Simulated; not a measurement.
# The cost of calculations on AuTe2

The system is a crystal of composition AuTe2. A relaxation of cell and atoms at the r²SCAN level (12 atoms, 6×8×4 k mesh) finished in 5.5 min, on 8 threads of an Intel Xeon 6975P-C (Granite Rapids). Every run below took under ten minutes.

Starting cell: 12 atoms, space group P2/c, edges of 9.005, 4.474 and 10.295 Å, angles of 90°, 125.1° and 90°, 28.29 Å³ per atom. Relaxations of cell and atoms, computed with an electronic-structure code. Settings: a 6×8×4 k mesh; no spin polarisation. Each one ran with 8 threads of an Intel Xeon 6975P-C (Granite Rapids).
- PBE-D3(BJ) (plane waves to 420 eV with PAW; also fields on a grid): 5.0 min; relaxed volume 25.51 Å³/atom, no gap
- PBEsol (plane waves to 420 eV with PAW; also fields on a grid): 5.2 min; relaxed volume 25.37 Å³/atom, no gap
- r²SCAN (plane waves to 500 eV with PAW): 5.5 min; relaxed volume 28.31 Å³/atom, no gap

No ratio to PBE-D3(BJ) is drawn for r²SCAN, since the runs differ in settings.

The r²SCAN run was launched with `dft run input.yaml --threads 8 --pin off --max-ram 22528MiB --backend cpu --events-out ev --progress --plain --runs-dir out`.

Times are wall-clock times, each measured once on a host shared with other jobs, which makes it rough. The times of the program are those of a development build of December 2026. The results hold for the settings shown, and need not be converged.
